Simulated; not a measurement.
# C4H6BClSi: results and run times by method

C4H6BClSi (SMILES [SiH3]C1=CB(Cl)C=C1) has 13 atoms, and is taken here as neutral and with spin multiplicity 1. A run at the CCSD(T)/def2-SVP level (136 basis functions) finished in 57 s, on 2 threads of an Intel Xeon at 2.5 GHz (Skylake/Cascade Lake).

Neighbour distances include: B–Cl 1.75 Å, Si–C 1.88 Å, C–C 1.35 to 1.53 Å, B–C 1.57 to 1.58 Å. Single points, run with an electronic-structure code. Each one ran with 2 threads of an Intel Xeon at 2.5 GHz (Skylake/Cascade Lake).
- MP2 (def2-TZVPP, 323 functions; 15 frozen orbitals): 43 s; energy −929.19420 hartree, correlation energy −1.02480 hartree
- CCSD(T) (def2-SVP, 136 functions; 15 frozen orbitals): 57 s; energy −928.64183 hartree, correlation energy −0.92390 hartree

No ratio is drawn from the two times, since the runs differ in settings.

Another geometry was used too. Neighbour distances include: B–Cl 1.69 Å, Si–C 1.88 Å, C–C 1.34 to 1.49 Å, B–C 1.57 to 1.58 Å. Single point, run with an electronic-structure code. Settings: def2-SVP (136 functions); no search from other starts. r²SCAN-D4 took 6.0 s on 2 threads of an Intel Xeon at 2.5 GHz (Skylake/Cascade Lake). Result: energy −930.03337 hartree, HOMO–LUMO gap 2.19 eV.

The CCSD(T)/def2-SVP run was launched with `dft run input.yaml --threads 2 --pin off --max-ram 5220MiB --events-out events.jsonl --progress --plain --runs-dir runs`.

Each time is the wall time of a single run on a shared host, where other jobs can slow it. The times of the program are those of a development build of December 2026. Unless noted, its times include a search for a lower state from other starts. The results hold for the settings shown, and need not be converged.
